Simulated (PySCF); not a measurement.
How long does PBE0 take for C2H10B2S2?

C2H10B2S2 has 16 atoms, and is taken here as neutral and with spin multiplicity 1. An NMR calculation at the PBE0/pcSseg-1 level (166 basis functions) needed 21 s in PySCF, on 1 thread of an Arm Neoverse V2. Every run below took under a minute.

Neighbour distances: C–S 1.81 Å, B–S 1.96 Å, C–H 1.10 Å, B–H 1.21 Å. NMR calculations, run with PySCF 2.14.0 (with in-house routines). Settings: pcSseg-1 (166 functions); density fitting. Each one ran with 1 thread of an Arm Neoverse V2.

Method  Mean C shielding (ppm)  Mean H shielding (ppm)  HOMO–LUMO gap (eV)  Wall time  Notes
KT2     155.0                   28.32                   5.98                21 s
PBE0    157.6                   28.51                   8.15                21 s       also field gradients and fields on a grid

No ratio is drawn from the two times, since the runs differ in settings.

Times are wall-clock times, each measured once on a host shared with other jobs, which makes it rough. The results hold for the settings shown, and need not be converged.
